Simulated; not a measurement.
# Fe2Pt at 3 levels of theory: results, times and hardware

Fe2Pt has 3 atoms, and is taken here with a charge of −1 and with spin multiplicity 8, which need not be its ground state. A run at the PBE0-D4/def2-TZVPD level (139 basis functions) finished in 15 s, on 4 threads of an Arm Neoverse V2.

Neighbour distances: Fe–Pt 2.36 to 2.41 Å, Fe–Fe 2.17 Å. Single points, computed with an electronic-structure code. Settings: def2-TZVPD (139 functions); unrestricted; no search from other starts; core potential. Hardware for each run: 4 threads of an Arm Neoverse V2.

| Method | Energy (hartree) | Wall time | Notes |
| --- | --- | --- | --- |
| PBE-D4 | −2646.43232 | 10 s | started from an earlier run |
| r²SCAN-D4 | −2646.83861 | 25 s | started from an earlier run |
| PBE0-D4 | −2646.33401 | 15 s |  |

No ratio to PBE-D4 is drawn for r²SCAN-D4 or PBE0-D4, because of different settings or a start from an earlier run. The highest filled level lies above zero in at least one run, where the extra charge is then held only by the finite basis. ⟨S²⟩ of the unrestricted determinant reaches 16.52, against 15.75 for a pure spin state.

The PBE0-D4 run was launched with `dft run in.yaml --threads 4 --pin off --events-out ev --progress --plain --max-ram 3916MiB`.

Times are wall-clock times, each measured once on a host shared with other jobs, which makes it rough. The times of the program are those of a development build of December 2026. The results hold for the settings shown, and need not be converged.
